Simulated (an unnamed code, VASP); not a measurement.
The cost of calculations on Cd2SnS4

The system is a crystal of composition Cd2SnS4. A relaxation of cell and atoms at the r²SCAN+rVV10 level (7 atoms, 6×6×6 k mesh) took 3.2 h in VASP, with 1 MPI rank on an Intel Xeon.

Starting cell: 7 atoms, space group I-4, edges of 6.853 Å, angles of 132.1°, 132.1° and 70°, 24.78 Å³ per atom. Relaxation of cell and atoms, run with VASP 6.6.1. Settings: plane waves to 550 eV with PAW (Cd, S, Sn_d); a 6×6×6 k mesh; no spin polarisation. r²SCAN+rVV10 took 3.2 h with 1 MPI rank on an Intel Xeon. Result: relaxed volume 25.14 Å³/atom, gap 1.80 eV.

The time of r²SCAN+rVV10 includes a first relaxation with PBE, which took 51 min.

Starting cell: 7 atoms, space group I-4, edges of 7.002 Å, angles of 131°, 131° and 71.8°, 27.34 Å³ per atom. Relaxation of cell and atoms, run with the unnamed code. Settings: plane waves to 420 eV with PAW; a 6×6×6 k mesh; no spin polarisation. PBEsol result: relaxed volume 24.78 Å³/atom, gap 1.27 eV.

Each step of the r²SCAN+rVV10 run was launched with:
    mpirun -np 1 vasp_std > vasp.out

Times are wall-clock times, each measured once on a shared host, where other jobs can slow it. Gaps are read on the k mesh, which can miss the band edges. The results hold for the settings shown, and need not be converged.
